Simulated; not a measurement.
# How long does CCSD(T) take for SiSbNH6?

SiSbNH6 (SMILES N[SiH2][SbH2]) has 9 atoms, and is taken here as neutral and with spin multiplicity 1. A run at the CCSD(T)/def2-TZVPP level (207 basis functions) needed 2.1 min, on 2 threads of an Arm Neoverse V1. Every run below took under five minutes.

Neighbour distances include: Si–Sb 2.58 Å, Si–N 1.72 Å, Sb–H 1.71 Å, Si–H 1.49 Å. Single points, run with an electronic-structure code. Settings: core potential. Each run used 2 threads of an Arm Neoverse V1.

| Method | Basis | Energy (hartree) | Correlation energy (hartree) | HOMO–LUMO gap (eV) | Dipole (D) | Wall time | Notes |
| --- | --- | --- | --- | --- | --- | --- | --- |
| BLYP-D4 | def2-TZVPP (207 functions) | −588.09152 | – | 4.62 | – | 2.6 s |  |
| revPBE-D4 | def2-TZVPP (207 functions) | −588.14530 | – | 4.68 | – | 2.6 s |  |
| B97M-V | def2-TZVPP (207 functions) | −588.07407 | – | 5.01 | – | 12 s |  |
| r²SCAN-D4 | def2-TZVPP (207 functions) | −588.19452 | – | 5.16 | 1.56 | 6.5 s | also forces |
| HSE06-D4 | def2-TZVPP (207 functions) | −587.96872 | – | 5.73 | – | 4.2 s |  |
| LC-ωPBE | def2-TZVPP (207 functions) | −588.06945 | – | 10.94 | – | 3.4 s |  |
| PBE0-D4 | def2-TZVPP (207 functions) | −587.98096 | – | 6.49 | – | 3.7 s |  |
| PBE-QIDH | def2-TZVPP (207 functions) | −587.68299 | – | – | – | 7.5 s | 10 frozen orbitals |
| MP2 | def2-QZVPP (389 functions) | −587.17144 | −0.96709 | – | – | 21 s | 10 frozen orbitals |
| RPA@PBE | def2-TZVPP (207 functions) | −587.25995 | −1.11474 | – | – | 6.5 s | 10 frozen orbitals |
| CCSD(T) | def2-TZVPP (207 functions) | −586.94446 | −0.75410 | – | – | 2.1 min | 10 frozen orbitals |

On like hardware and at like settings, PBE-QIDH/def2-TZVPP took about 2.9 times as long as BLYP-D4/def2-TZVPP, RPA@PBE/def2-TZVPP about 2.5 times and CCSD(T)/def2-TZVPP about 48 times. No ratio to BLYP-D4/def2-TZVPP is drawn for r²SCAN-D4/def2-TZVPP or MP2/def2-QZVPP, since the runs differ in settings.

The CCSD(T)/def2-TZVPP run was launched with `dft run in.yaml --threads 2 --pin off --events-out ev --progress --plain --max-ram 4352MiB`.

Times are wall-clock times, each measured once on a shared host, where other jobs can slow it. The program was a development build of December 2026, and later builds may differ in speed. Unless noted, its times include a search for a lower state from other starts. Results belong to these settings; their convergence is not shown here.
